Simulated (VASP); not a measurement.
The cost of calculations on Nb32O

The system is a supercell of composition Nb32O. A run at the r²SCAN level (33 atoms, 2×2×2 k mesh) finished in 8.2 min in VASP, on one NVIDIA H100 GPU and 1 MPI rank on an Intel Xeon Platinum 8481C (Sapphire Rapids).

Cell: 33 atoms, edges of 9.358 Å, angles of 60°, 17.56 Å³ per atom. Single points with forces and stress, run with VASP 6.6.1. Settings: plane waves to 520 eV with PAW (Nb_sv, O); no spin polarisation.

Method  k mesh  Gap (eV)  Pressure (GPa)  Largest force (eV/Å)  Wall time  Hardware                                                                   Notes
LDA     2×2×2   none      −8.3            0.151                 75 min     1 MPI rank, Intel Xeon
PBE     3×3×3   none      1.7             0.389                 2.0 h      1 MPI rank, Intel Xeon                                                     also fields on a grid
r²SCAN  2×2×2   none      0.6             0.103                 8.2 min    1 × NVIDIA H100 + 1 MPI rank, Intel Xeon Platinum 8481C (Sapphire Rapids)

No ratio to PBE is drawn for r²SCAN, since the runs differ in hardware and settings. The time of r²SCAN includes a first step with PBE, which took 2.0 min.

Each step of the r²SCAN run was launched with:
    mpirun -np 1 vasp_std > vasp.out

Times are wall-clock times, each measured once on a shared host, where other jobs can slow it. Results belong to these settings; their convergence is not shown here.
